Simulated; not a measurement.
# Si3HF at 2 levels of theory: results, times and hardware

Si3HF has 5 atoms, and is taken here as neutral and with spin multiplicity 1. A run at the r²SCAN-D4/def2-SVP level (73 basis functions) finished in 2.6 s, on 1 thread of an Arm Neoverse V1.

Neighbour distances: Si–Si 2.21 to 2.26 Å, Si–F 1.68 Å, Si–H 1.54 Å. Single points, run with an electronic-structure code. Each run used 1 thread of an Arm Neoverse V1.
- r²SCAN-D4 (def2-SVP, 73 functions; no search from other starts): 2.6 s; energy −968.35726 hartree
- HF (STO-3G, 33 functions): 0.26 s; energy −955.23098 hartree

No ratio is drawn from the two times, since the runs differ in settings.

The r²SCAN-D4/def2-SVP run was launched with `dft run input.yaml --threads 1 --pin off --max-ram 2610MiB --events-out events.jsonl --progress --plain --runs-dir runs`.

Times are wall-clock times, each measured once on a shared host, where other jobs can slow it. The times of the program are those of a development build of December 2026. Unless noted, its times include a search for a lower state from other starts. Results belong to these settings; their convergence is not shown here.
